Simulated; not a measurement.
# How long does r²SCAN take for Lu2SiO5?

The system is a periodic cell of composition Lu2SiO5. A run at the r²SCAN level (32 atoms, 3×4×4 k mesh) took 69 s, on 4 threads of an Intel Xeon 6975P-C (Granite Rapids). Every run below took under five minutes.

Starting cell: 32 atoms, space group P2_1/c, edges of 8.987, 6.706 and 6.595 Å, angles of 90°, 104.2° and 90°, 12.04 Å³ per atom. Relaxation of the atoms, computed with an electronic-structure code. Further output: populations, fields on a grid and field gradients. Settings: plane waves to 420 eV with PAW; a 3×4×4 k mesh; no spin polarisation. PBE took 3.3 min on 4 threads of an Intel Xeon 6975P-C (Granite Rapids). Result: gap 4.66 eV.

Cell: 32 atoms, space group P2_1/c, edges of 8.987, 6.706 and 6.595 Å, angles of 90°, 104.2° and 90°, 12.04 Å³ per atom. Single point with forces, stress, populations and field gradients, run with an electronic-structure code. Settings: plane waves to 500 eV with PAW; a 3×4×4 k mesh; no spin polarisation. r²SCAN took 69 s on 4 threads of an Intel Xeon 6975P-C (Granite Rapids). Result: gap 5.28 eV, pressure −1.2 GPa, largest force 0.345 eV/Å.

The r²SCAN run was launched with `dft run input.yaml --threads 4 --pin off --max-ram 8192MiB --backend cpu --events-out ev --progress --plain --runs-dir out`.

Times are wall-clock times, each measured once on a host shared with other jobs, which makes it rough. The times of the program are those of a development build of December 2026. Gaps are read on the k mesh, which can miss the band edges. Results belong to these settings; their convergence is not shown here.
